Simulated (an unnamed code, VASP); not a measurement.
# The cost of calculations on CrAuSe2

The system is a periodic cell of composition CrAuSe2. A run at the r²SCAN level (4 atoms, 10×10×10 k mesh) took 24 min in VASP, with 1 MPI rank on an AMD EPYC (Zen 3).

Cell: 4 atoms, edges of 3.610, 3.610 and 7.703 Å, angles of 76.4°, 90° and 60°, 20.92 Å³ per atom. Single point with forces and stress, computed with the unnamed code. Settings: plane waves to 420 eV with PAW; a 6×6×6 k mesh; no spin polarisation; PBE. Result: no gap, pressure 1.3 GPa, largest force 0.134 eV/Å.

Another cell: 4 atoms, space group R3m, edges of 3.632, 3.632 and 7.211 Å, angles of 75.4°, 90° and 60°, 19.71 Å³ per atom. Single point with forces and stress, computed with VASP 6.6.1. Settings: plane waves to 550 eV with PAW (Au, Cr_pv, Se); a 10×10×10 k mesh; no spin polarisation. r²SCAN took 24 min with 1 MPI rank on an AMD EPYC (Zen 3). Result: no gap, pressure −1.2 GPa, largest force 0.372 eV/Å.

The time of r²SCAN includes a first step with PBE, which took 5.0 min.

Each step of the r²SCAN run was launched with `mpirun -np 1 vasp_std > vasp.out`.

Each time is the wall time of a single run on a host shared with other jobs, which makes it rough. The results hold for the settings shown, and need not be converged.
